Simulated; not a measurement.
# The cost of calculations on TaGa3

The system is a crystal of composition TaGa3. A run at the r²SCAN level (4 atoms, 8×8×12 k mesh) took 52 s, on 1 thread of an Arm Neoverse V2. Every run below took under five minutes.

Starting cell: 4 atoms, space group Cmmm, edges of 5.025, 5.025 and 2.899 Å, angles of 90°, 90° and 114.1°, 16.70 Å³ per atom. Relaxation of cell and atoms, run with an electronic-structure code. Settings: plane waves to 420 eV with PAW; an 8×8×12 k mesh; no spin polarisation. PBE took 88 s on 1 thread of an Arm Neoverse V2. Result: relaxed volume 16.76 Å³/atom, no gap.

Another cell: 4 atoms, space group Cmmm, edges of 4.993, 4.993 and 2.927 Å, angles of 90°, 90° and 113.3°, 16.76 Å³ per atom. Single point with forces and stress, computed with an electronic-structure code. Settings: plane waves to 500 eV with PAW; an 8×8×12 k mesh; no spin polarisation. r²SCAN took 52 s on 1 thread of an Arm Neoverse V2. Result: no gap, pressure −3.8 GPa.

The r²SCAN run was launched with `dft run input.yaml --threads 1 --pin off --max-ram 2560MiB --backend cpu --events-out ev --progress --plain --runs-dir out`.

Each time is the wall time of a single run on a host shared with other jobs, which makes it rough. The times of the program are those of a development build of December 2026. Results belong to these settings; their convergence is not shown here.
